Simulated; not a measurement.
How long does PBE0 take for MoHO4?

MoHO4 has 6 atoms, and is taken here with a charge of −1 and with spin multiplicity 3, which need not be its ground state. A run at the PBE0-D4/def2-TZVPD level (209 basis functions) took 17 s, on 4 threads of an Arm Neoverse V2. Every run below took under a minute.

Neighbour distances: Mo–O 1.72 to 1.94 Å, O–H 0.96 Å. Single points, computed with an electronic-structure code. Settings: def2-TZVPD (209 functions); unrestricted; no search from other starts; core potential. Each one ran with 4 threads of an Arm Neoverse V2.

Method     Energy (hartree)  Wall time  Notes
PBE-D4     −369.70614        6.0 s      started from an earlier run
r²SCAN-D4  −369.85583        24 s       started from an earlier run
PBE0-D4    −369.60785        17 s

No ratio to PBE-D4 is drawn for r²SCAN-D4 or PBE0-D4, because of different settings or a start from an earlier run. The highest filled level lies above zero in at least one run, where the extra charge is then held only by the finite basis.

The PBE0-D4 run was launched with:
    dft run in.yaml --threads 4 --pin off --events-out ev --progress --plain --max-ram 3916MiB

Each time is the wall time of a single run on a shared host, where other jobs can slow it. The times of the program are those of a development build of December 2026. Results belong to these settings; their convergence is not shown here.
